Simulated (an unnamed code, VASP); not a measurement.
# How long does r²SCAN take for Al3Si2I?

The system is a periodic cell of composition Al3Si2I. A run at the r²SCAN level (6 atoms, 8×8×8 k mesh) finished in 50 s in the unnamed code, on 1 thread of an Arm Neoverse V2.

Starting cell: 12 atoms, space group P1, edges of 4.389, 5.922 and 11.037 Å, angles of 98.1°, 91° and 110°, 22.18 Å³ per atom. Relaxation of cell and atoms, run with VASP 6.6.1. Settings: plane waves to 500 eV with PAW (Al, I, Si); a 6×6×2 k mesh; no spin polarisation; PBE. Result: relaxed volume 21.83 Å³/atom, no gap.

Another cell: 6 atoms, space group Imm2, edges of 5.977 Å, angles of 137.6°, 89.4° and 105.8°, 22.09 Å³ per atom. Single point with forces and stress, run with the unnamed code. Settings: plane waves to 500 eV with PAW; an 8×8×8 k mesh; no spin polarisation. r²SCAN took 50 s on 1 thread of an Arm Neoverse V2. Result: no gap, pressure −0.5 GPa, largest force 0.286 eV/Å.

The r²SCAN run was launched with `dft run input.yaml --threads 1 --pin off --max-ram 2560MiB --backend cpu --events-out ev --progress --plain --runs-dir out`.

Times are wall-clock times, each measured once on a shared host, where other jobs can slow it. The times of the unnamed code are those of a development build of December 2026. The results hold for the settings shown, and need not be converged.
